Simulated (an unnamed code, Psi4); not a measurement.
Timings for AlH3O2: PBE, CCSD(T) and more

AlH3O2 has 6 atoms, and is taken here as neutral and with spin multiplicity 1. A run at the CCSD(T)/def2-TZVPP level (146 basis functions) needed 11 s in the unnamed code, on 2 threads of an Intel Xeon Platinum 8259CL (Cascade Lake).

Neighbour distances: Al–O 1.69 Å, Al–H 1.57 Å, O–H 0.96 Å. Single points, computed with the unnamed code. Each one ran with 2 threads of an Intel Xeon Platinum 8259CL (Cascade Lake).

Method     Basis                       Energy (hartree)  Correlation energy (hartree)  HOMO–LUMO gap (eV)  Wall time  Notes
LDA        def2-TZVPP (146 functions)  −392.72336        –                             –                   1.3 s
PBE-D4     def2-TZVPP (146 functions)  −394.57160        –                             –                   1.8 s
B97M-V     def2-TZVPP (146 functions)  −394.76703        –                             –                   5.5 s
r²SCAN-D4  def2-TZVPP (146 functions)  −394.77130        –                             –                   2.5 s
HF         STO-3G (22 functions)       −388.48883        –                             –                   0.20 s
B3LYP-D4   def2-TZVPP (146 functions)  −394.90389        –                             –                   2.3 s
PBE0-D4    def2-TZVPP (146 functions)  −394.59376        –                             8.85                2.3 s
ωB97M-V    def2-TZVPP (146 functions)  −394.80879        –                             –                   6.0 s
PBE-QIDH   def2-TZVPP (146 functions)  −394.48835        –                             –                   3.7 s      7 frozen orbitals
MP2        def2-QZVPP (274 functions)  −394.21475        −0.61370                      –                   10 s       7 frozen orbitals
RPA@PBE    def2-TZVPP (146 functions)  −394.43608        −0.88668                      –                   3.9 s      7 frozen orbitals
CCSD(T)    def2-TZVPP (146 functions)  −394.18370        −0.59791                      –                   11 s       7 frozen orbitals

With matching settings and hardware, PBE-QIDH/def2-TZVPP took about 2.0 times as long as PBE-D4/def2-TZVPP, RPA@PBE/def2-TZVPP about 2.2 times and CCSD(T)/def2-TZVPP about 6.1 times. No ratio to PBE-D4/def2-TZVPP is drawn for MP2/def2-QZVPP, since the runs differ in settings.

Neighbour distances at the start: Al–O 1.78 Å, Al–H 1.56 Å, O–H 1.01 Å. Geometry optimisations, run with the unnamed code. Hardware for each run: 1 thread of an Arm Neoverse V1.

Method     Basis                    Energy (hartree)  Dipole (D)  Wall time
LDA        6-31G (37 functions)     −392.52952        2.86        16 s
r²SCAN-D4  6-31G (37 functions)     −394.58998        2.61        29 s
PBE0       def2-SVP (61 functions)  −394.30648        1.45        14 s

No ratio to LDA/6-31G is drawn for r²SCAN-D4/6-31G or PBE0/def2-SVP, because of different settings or possibly different numbers of steps.

Neighbour distances: Al–O 1.69 Å, Al–H 1.57 Å, O–H 0.96 Å. Single points, run with Psi4 1.11. Settings: density fitting. Each one ran with 2 threads of an AMD EPYC 7R43 (Zen 3).

Method     Basis                       Energy (hartree)  Correlation energy (hartree)  HOMO–LUMO gap (eV)  Dipole (D)  Notes
PBE-D4     def2-TZVPP (146 functions)  −394.57167        –                             6.48                1.27
r²SCAN-D4  def2-TZVPP (146 functions)  −394.77135        –                             7.28                1.31
B3LYP-D4   def2-TZVPP (146 functions)  −394.90393        –                             8.39                1.31
MP2        def2-QZVPP (274 functions)  −394.21451        −0.61354                      –                   –           7 frozen orbitals; density fitting for correlation
CCSD(T)    def2-TZVPP (146 functions)  −394.18408        −0.59835                      –                   –           7 frozen orbitals; density fitting for correlation

No ratio to PBE-D4/def2-TZVPP is drawn for the higher levels, since the runs differ in settings.

The CCSD(T)/def2-TZVPP (unnamed code) run was launched with:
    dft run in.yaml --threads 2 --pin off --events-out ev --progress --plain --max-ram 4352MiB

Each time is the wall time of a single run on a shared host, where other jobs can slow it. The times of the unnamed code are those of a development build of December 2026. Unless noted, its times include a search for a lower state from other starts. The results hold for the settings shown, and need not be converged.
